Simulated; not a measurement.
# Timings for AlBN2: PBE0 and CCSD(T)

AlBN2 (SMILES [N]1[B]2[N][Al]12) has 4 atoms, and is taken here as neutral and with spin multiplicity 3, which need not be its ground state. A run at the CCSD(T)/def2-TZVPP level (135 basis functions) needed 1.9 min, on 1 thread of an Intel Xeon at 2.5 GHz (Skylake/Cascade Lake). Every run below took under five minutes.

Neighbour distances: Al–N 1.94 Å, Al–B 1.95 Å, B–N 1.36 Å. Single points, computed with an electronic-structure code. Settings: unrestricted. Each one ran with 1 thread of an Intel Xeon at 2.5 GHz (Skylake/Cascade Lake).
- PBE0 (def2-TZVPD, 154 functions; also forces): 19 s; energy −376.48255 hartree, dipole 3.01 D
- CCSD(T) (def2-TZVPP, 135 functions; 8 frozen orbitals): 1.9 min; energy −376.03766 hartree, correlation energy −0.53957 hartree

No ratio is drawn from the two times, since the runs differ in settings. ⟨S²⟩ of the unrestricted determinant reaches 2.15, against 2.00 for a pure spin state.

The CCSD(T)/def2-TZVPP run was launched with `dft run input.yaml --threads 1 --pin off --max-ram 2610MiB --events-out events.jsonl --progress --plain --runs-dir runs`.

Each time is the wall time of a single run on a host shared with other jobs, which makes it rough. The times of the program are those of a development build of December 2026. Unless noted, its times include a search for a lower state from other starts. The results hold for the settings shown, and need not be converged.
